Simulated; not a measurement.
The cost of calculations on SrIn2

The system is a crystal of composition SrIn2. A relaxation of cell and atoms at the r²SCAN level (6 atoms, 6×6×6 k mesh) took 48 s, on 2 threads of an Arm Neoverse V1. Every run below took under a minute.

Starting cell: 6 atoms, space group Fd-3m, edges of 6.616 Å, angles of 60°, 34.12 Å³ per atom. Relaxation of cell and atoms, computed with an electronic-structure code. Settings: plane waves to 500 eV with PAW; a 6×6×6 k mesh; no spin polarisation. r²SCAN took 48 s on 2 threads of an Arm Neoverse V1. Result: relaxed volume 28.89 Å³/atom, no gap.

Another cell: 6 atoms, space group Fd-3m, edges of 6.335 Å, angles of 60°, 29.97 Å³ per atom. Single point with forces and stress, computed with an electronic-structure code. Settings: plane waves to 420 eV with PAW; a 6×6×6 k mesh; no spin polarisation. PBE took 8.1 s on 1 thread of an Intel Xeon 6975P-C (Granite Rapids). Result: no gap, pressure −0.2 GPa.

The r²SCAN run was launched with:
    dft run input.yaml --threads 2 --pin off --max-ram 5120MiB --backend cpu --events-out ev --progress --plain --runs-dir out

Times are wall-clock times, each measured once on a shared host, where other jobs can slow it. The times of the program are those of a development build of December 2026. Results belong to these settings; their convergence is not shown here.
